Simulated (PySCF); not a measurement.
# How long does B3LYP take for C8H10O?

C8H10O (SMILES C=CCC#CCC(C)=O) has 19 atoms, and is taken here as neutral and with spin multiplicity 1. An NMR calculation at the B3LYP/pcSseg-1 level (203 basis functions) needed 28 s in PySCF, on 1 thread of an AMD EPYC 7R13 (Zen 3). Every run below took under a minute.

Neighbour distances: C–O 1.20 Å, C–C 1.21 to 1.53 Å, C–H 1.09 to 1.11 Å. NMR calculations, run with PySCF 2.14.0 (with in-house routines). Settings: pcSseg-1 (203 functions); density fitting. Each one ran with 1 thread of an AMD EPYC 7R13 (Zen 3).
- B3LYP: 28 s; mean C shielding 86.8 ppm, mean H shielding 27.86 ppm, HOMO–LUMO gap 6.10 eV
- PBE0 (continuum solvent, dimethylsulfoxide): 29 s; mean C shielding 90.8 ppm, mean H shielding 27.51 ppm, HOMO–LUMO gap 6.64 eV

No ratio is drawn from the two times, since the runs differ in settings.

Times are wall-clock times, each measured once on a shared host, where other jobs can slow it. Results belong to these settings; their convergence is not shown here.
